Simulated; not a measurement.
# The cost of calculations on MgHO

MgHO has 3 atoms, and is taken here with a charge of +1 and with spin multiplicity 3, which need not be its ground state. A run at the CCSD(T)/def2-QZVPP level (150 basis functions) finished in 7.0 s, on 4 threads of an Arm Neoverse V1.

Neighbour distances: Mg–O 1.77 Å, O–H 0.95 Å. Single points, run with an electronic-structure code. Settings: def2-QZVPP (150 functions); unrestricted.

| Method | Energy (hartree) | Correlation energy (hartree) | Wall time | Hardware | Notes |
| --- | --- | --- | --- | --- | --- |
| BLYP | −275.57686 | – | 4.1 s | 1 thread, Arm Neoverse V1 |  |
| PBE | −275.37134 | – | 3.8 s | 1 thread, Arm Neoverse V1 |  |
| B97M-V | −275.51364 | – | 11 s | 1 thread, Arm Neoverse V1 |  |
| r²SCAN | −275.52067 | – | 4.9 s | 1 thread, Arm Neoverse V1 |  |
| HF | −274.81070 | – | 2.3 s | 1 thread, Arm Neoverse V1 |  |
| B3LYP | −275.60224 | – | 3.6 s | 1 thread, Arm Neoverse V1 |  |
| PBE0 | −275.39662 | – | 3.1 s | 1 thread, Arm Neoverse V1 |  |
| ωB97M-V | −275.54246 | – | 9.0 s | 1 thread, Arm Neoverse V1 |  |
| B2PLYP | −275.42605 | – | 5.5 s | 1 thread, Arm Neoverse V1 | 6 frozen orbitals |
| CCSD(T) | −275.04447 | −0.23376 | 7.0 s | 4 threads, Arm Neoverse V1 | 6 frozen orbitals |

No ratio to PBE is drawn for the higher levels, because of different hardware or searches for a lower state.

The CCSD(T) run was launched with `dft run in.yaml --threads 4 --pin off --events-out ev --progress --plain --max-ram 9574MiB`.

Each time is the wall time of a single run on a shared host, where other jobs can slow it. The times of the program are those of a development build of December 2026. Unless noted, its times include a search for a lower state from other starts. The results hold for the settings shown, and need not be converged.
